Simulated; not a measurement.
# C3H5BN2O3 at 2 levels of theory: results, times and hardware

C3H5BN2O3 (SMILES COB(O)c1ncon1) has 14 atoms, and is taken here as neutral and with spin multiplicity 1. A run at the r²SCAN-D4/def2-SVP level (151 basis functions) needed 2.2 s, on 4 threads of an Arm Neoverse V1.

Neighbour distances include: N–O 1.36 Å, C–O 1.33 to 1.41 Å, C–N 1.29 to 1.38 Å, B–O 1.34 to 1.35 Å. Single points, computed with an electronic-structure code. Each one ran with 4 threads of an Arm Neoverse V1.
- r²SCAN-D4 (def2-SVP, 151 functions; no search from other starts): 2.2 s; energy −476.79612 hartree
- HF (STO-3G, 50 functions): 0.22 s; energy −468.59140 hartree

No cost ratio is given, since the runs differ in settings.

The r²SCAN-D4/def2-SVP run was launched with `dft run input.yaml --threads 4 --pin off --max-ram 7830MiB --events-out events.jsonl --progress --plain --runs-dir runs`.

Times are wall-clock times, each measured once on a host shared with other jobs, which makes it rough. The times of the program are those of a development build of December 2026. Unless noted, its times include a search for a lower state from other starts. The results hold for the settings shown, and need not be converged.
